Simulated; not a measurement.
CH3OSn at 2 levels of theory: results, times and hardware

CH3OSn has 6 atoms, and is taken here as neutral and with spin multiplicity 2. A run at the r²SCAN-D4/def2-SVP level (69 basis functions) took 6.3 s, on 1 thread of an Arm Neoverse V1. Every run below took under ten seconds.

Neighbour distances: Sn–C 2.29 Å, C–O 1.42 Å, O–H 0.96 Å, C–H 1.10 Å. Single points, computed with an electronic-structure code. Settings: unrestricted. Each one ran with 1 thread of an Arm Neoverse V1.

Method     Basis                    Energy (hartree)  Wall time  Notes
r²SCAN-D4  def2-SVP (69 functions)  −329.29354        6.3 s      no search from other starts; core potential
HF         STO-3G (40 functions)    −6076.20040       2.5 s

No ratio is drawn from the two times, since the runs differ in settings.

The r²SCAN-D4/def2-SVP run was launched with:
    dft run input.yaml --threads 1 --pin off --max-ram 2610MiB --events-out events.jsonl --progress --plain --runs-dir runs

Times are wall-clock times, each measured once on a host shared with other jobs, which makes it rough. The program was a development build of December 2026, and later builds may differ in speed. Unless noted, its times include a search for a lower state from other starts. The results hold for the settings shown, and need not be converged.
